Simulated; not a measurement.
# How long does r²SCAN take for AlBr6?

AlBr6 has 7 atoms, and is taken here with a charge of −3 and with spin multiplicity 3, which need not be its ground state. A run at the r²SCAN-D4/def2-SVP level (210 basis functions) took 49 s, on 4 threads of an Intel Xeon at 2.5 GHz, building on an earlier run. Every run below took under a minute.

Neighbour distances: Al–Br 2.60 to 2.61 Å. Single points, computed with an electronic-structure code. Settings: def2-SVP (210 functions); unrestricted; no search from other starts. Each one ran with 4 threads of an Intel Xeon at 2.5 GHz.
- PBE-D4: 21 s; energy −15683.00433 hartree
- r²SCAN-D4 (started from an earlier run): 49 s; energy −15685.39334 hartree

No cost ratio is given, since the runs differ in settings. The highest filled level lies above zero in at least one run, where the extra charge is then held only by the finite basis.

The r²SCAN-D4 run was launched with `dft run in.yaml --threads 4 --pin off --events-out ev --progress --plain --max-ram 4787MiB`.

Times are wall-clock times, each measured once on a shared host, where other jobs can slow it. The times of the program are those of a development build of December 2026. Results belong to these settings; their convergence is not shown here.
